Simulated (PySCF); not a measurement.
How long does PBE0 take for C6H9FO?

C6H9FO (SMILES C#CC(F)CCOC) has 17 atoms, and is taken here as neutral and with spin multiplicity 1. A run at the PBE0/def2-SVP level (157 basis functions) finished in 9.4 s in PySCF, on 1 thread of an Arm Neoverse V2. Every run below took under a minute.

Neighbour distances: C–F 1.39 Å, C–O 1.40 to 1.41 Å, C–C 1.20 to 1.53 Å, C–H 1.05 to 1.10 Å. NMR calculation, computed with PySCF 2.14.0 (with in-house routines). Settings: pcSseg-1 (181 functions); density fitting; continuum solvent, dichloromethane. ωB97X-D took 27 s on 1 thread of an Arm Neoverse V2. Result: mean C shielding 114.7 ppm, mean H shielding 28.40 ppm, HOMO–LUMO gap 11.58 eV.

The geometry is the same as above. Single point, run with PySCF 2.14.0 (with in-house routines). Settings: def2-SVP (157 functions); density fitting; continuum solvent, dichloromethane. PBE0 took 9.4 s on 1 thread of an Arm Neoverse V2. Result: energy −408.26602 hartree, HOMO–LUMO gap 7.86 eV, dipole 1.65 D.

Times are wall-clock times, each measured once on a shared host, where other jobs can slow it. The results hold for the settings shown, and need not be converged.
